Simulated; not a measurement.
# Timings for BAs: PBE, full CI and more

BAs has 2 atoms, and is taken here with a charge of +1 and with spin multiplicity 4, which need not be its ground state. A run at the full CI/cc-pVDZ level (41 basis functions) finished in 4.2 min, on 1 thread of an Arm Neoverse N1.

Neighbour distances: B–As 1.97 Å. The geometry need not be a minimum. Single points, run with an electronic-structure code. Settings: cc-pVDZ (41 functions).

| Method | Energy (hartree) | Correlation energy (hartree) | Wall time | Hardware | Notes |
| --- | --- | --- | --- | --- | --- |
| PBE | −2259.84848 | – | 1.5 s | 1 thread, Arm Neoverse N1 | unrestricted |
| r²SCAN | −2260.19738 | – | 3.7 s | 1 thread, Arm Neoverse N1 | unrestricted |
| HF | −2258.46026 | – | 0.78 s | 1 thread, Arm Neoverse N1 | unrestricted |
| B3LYP | −2260.26585 | – | 2.0 s | 1 thread, Arm Neoverse N1 | unrestricted |
| PBE0 | −2259.91588 | – | 1.9 s | 1 thread, Arm Neoverse N1 | unrestricted |
| ωB97M-V | −2260.09167 | – | 7.0 s | 1 thread, Arm Neoverse N1 | unrestricted |
| B2PLYP | −2259.77988 | – | 2.2 s | 1 thread, Arm Neoverse N1 | 15 frozen orbitals; unrestricted |
| MP2 | −2258.56068 | −0.10444 | 0.63 s | 1 thread, Arm Neoverse V1 | 15 frozen orbitals; restricted open-shell |
| RPA@PBE | −2258.66294 | −0.22629 | 1.7 s | 1 thread, Arm Neoverse N1 | 15 frozen orbitals; unrestricted |
| MRCISD+Q(5,5) | −2258.59450 | – | 3.1 s | 1 thread, Arm Neoverse V1 | frozen core; restricted open-shell |
| CCSD(T) | −2258.62136 | −0.16110 | 9.5 s | 1 thread, Arm Neoverse N1 | no frozen orbitals; unrestricted |
| CCSDT | −2258.59639 | −0.14015 | 3.2 s | 1 thread, Arm Neoverse V1 | 15 frozen orbitals; restricted open-shell |
| CCSDT(Q) | −2258.59710 | −0.13684 | 7.5 s | 1 thread, Arm Neoverse N1 | 15 frozen orbitals; unrestricted |
| full CI | −2258.59680 | – | 4.2 min | 1 thread, Arm Neoverse N1 | 15 frozen orbitals; restricted open-shell |

No ratio to PBE is drawn for the higher levels, because of different hardware or settings or searches for a lower state.

The full CI run was launched with `dft run in.yaml --threads 1 --pin off --events-out ev --progress --plain --max-ram 2393MiB`.

Each time is the wall time of a single run on a shared host, where other jobs can slow it. The times of the program are those of a development build of December 2026. Unless noted, its times include a search for a lower state from other starts. The results hold for the settings shown, and need not be converged.
